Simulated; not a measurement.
# Timings for W2S4: PBE, RPA@PBE and more

W2S4 has 6 atoms, and is taken here with a charge of −1 and with spin multiplicity 2. A run at the RPA@PBE/def2-TZVPD level (270 basis functions) finished in 31 s, on 4 threads of an Arm Neoverse V1, building on an earlier run. Every run below took under five minutes.

Neighbour distances: W–W 2.65 Å, W–S 2.19 to 2.41 Å. Single points, run with an electronic-structure code. Settings: def2-TZVPD (270 functions); unrestricted; no search from other starts; core potential; started from an earlier run. Hardware for each run: 4 threads of an Arm Neoverse V1.

| Method | Energy (hartree) | Correlation energy (hartree) | Wall time | Notes |
| --- | --- | --- | --- | --- |
| PBE-D4 | −1726.74683 | – | 33 s | also forces |
| r²SCAN-D4 | −1727.28622 | – | 76 s |  |
| BHLYP-D4 | −1727.01033 | – | 2.5 min |  |
| CAM-B3LYP-D4 | −1727.21437 | – | 76 s |  |
| PBE0-D4 | −1726.73685 | – | 1.8 min |  |
| MP2 | −1724.66696 | −1.49018 | 45 s | 20 frozen orbitals |
| RPA@PBE | −1725.25405 | −2.22199 | 31 s | 20 frozen orbitals |

No ratio to PBE-D4 is drawn for the higher levels, since the runs differ in settings. ⟨S²⟩ of the unrestricted determinant reaches 1.99, against 0.75 for a pure spin state.

The RPA@PBE run was launched with `dft run in.yaml --threads 4 --pin off --events-out ev --progress --plain --max-ram 4787MiB`.

Each time is the wall time of a single run on a host shared with other jobs, which makes it rough. The times of the program are those of a development build of December 2026. The results hold for the settings shown, and need not be converged.
